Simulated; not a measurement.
# The cost of calculations on SiH5OCl2F

SiH5OCl2F has 10 atoms, and is taken here as neutral and with spin multiplicity 1. A run at the CCSD(T)/def2-TZVPP level (258 basis functions) finished in 61 s, on 8 threads of an Intel Xeon at 2.8 GHz. Every run below took under five minutes.

Neighbour distances include: Si–Cl 2.05 Å, Si–O 1.66 Å, Cl–H 1.30 Å, Si–H 1.47 Å. No bond of normal length joins SiH3OCl, HCl and HF, which come within 1.61 Å. The geometry need not be a minimum. Single points, run with an electronic-structure code. Each run used 8 threads of an Intel Xeon at 2.8 GHz.

| Method | Basis | Energy (hartree) | Correlation energy (hartree) | HOMO–LUMO gap (eV) | Wall time | Notes |
| --- | --- | --- | --- | --- | --- | --- |
| BLYP-D4 | def2-TZVPP (258 functions) | −1388.18244 | – | – | 1.1 s |  |
| PBE-D4 | def2-TZVPP (258 functions) | −1387.50205 | – | – | 1.0 s |  |
| B97M-V | def2-TZVPP (258 functions) | −1387.82884 | – | – | 3.0 s |  |
| r²SCAN-D4 | def2-TZVPP (258 functions) | −1388.03984 | – | – | 1.6 s |  |
| HF | STO-3G (42 functions) | −1369.56896 | – | – | 0.15 s |  |
| B3LYP-D4 | def2-TZVPP (258 functions) | −1388.27458 | – | – | 1.5 s |  |
| PBE0-D4 | def2-TZVPP (258 functions) | −1387.60664 | – | 8.64 | 1.9 s |  |
| ωB97M-V | def2-TZVPP (258 functions) | −1388.08021 | – | – | 3.5 s |  |
| PBE-QIDH | def2-TZVPP (258 functions) | −1387.33468 | – | – | 2.5 s | 17 frozen orbitals |
| MP2 | def2-QZVPP (474 functions) | −1386.56017 | −1.13648 | – | 19 s | 17 frozen orbitals |
| RPA@PBE | def2-TZVPP (258 functions) | −1386.98968 | −1.67405 | – | 2.3 s | 17 frozen orbitals |
| CCSD(T) | def2-TZVPP (258 functions) | −1386.51067 | −1.13019 | – | 61 s | 17 frozen orbitals |

At the same numerical settings on the same kind of machine, PBE-QIDH/def2-TZVPP took about 2.5 times as long as PBE-D4/def2-TZVPP, RPA@PBE/def2-TZVPP about 2.3 times and CCSD(T)/def2-TZVPP about 61 times. No ratio to PBE-D4/def2-TZVPP is drawn for MP2/def2-QZVPP, since the runs differ in settings.

The CCSD(T)/def2-TZVPP run was launched with `dft run in.yaml --threads 8 --pin off --events-out ev --progress --plain --max-ram 19148MiB`.

Times are wall-clock times, each measured once on a host shared with other jobs, which makes it rough. The times of the program are those of a development build of December 2026. Unless noted, its times include a search for a lower state from other starts. The results hold for the settings shown, and need not be converged.
